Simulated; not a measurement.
# Ni5Ge3: results and run times by method

The system is a crystal of composition Ni5Ge3. A relaxation of cell and atoms at the r²SCAN level (16 atoms, 8×8×8 k mesh) took 18 min, on 4 threads of an Intel Xeon at 2.5 GHz (Skylake/Cascade Lake).

Starting cell: 16 atoms, space group C2/c, edges of 6.313, 6.313 and 6.307 Å, angles of 115.8°, 115.8° and 63.8°, 12.10 Å³ per atom. Relaxations of cell and atoms, computed with an electronic-structure code. Settings: no spin polarisation.

| Method | Basis | k mesh | Relaxed volume (Å³/atom) | Gap (eV) | Wall time | Hardware |
| --- | --- | --- | --- | --- | --- | --- |
| PBE | PAW, 420 eV | 4×4×4 | 12.53 | none | 69 s | 4 threads, Arm Neoverse V1 |
| PBEsol | PAW, 420 eV | 8×8×8 | 11.98 | none | 5.5 min | 4 threads, virtual AMD Turin (Zen 5) |
| r²SCAN | PAW, 500 eV | 8×8×8 | 12.11 | none | 18 min | 4 threads, Intel Xeon at 2.5 GHz (Skylake/Cascade Lake) |

No ratio to PBE is drawn for r²SCAN, since the runs differ in hardware and settings.

The r²SCAN run was launched with `dft run input.yaml --threads 4 --pin off --max-ram 10240MiB --backend cpu --events-out ev --progress --plain --runs-dir out`.

Each time is the wall time of a single run on a host shared with other jobs, which makes it rough. The program was a development build of December 2026, and later builds may differ in speed. Results belong to these settings; their convergence is not shown here.
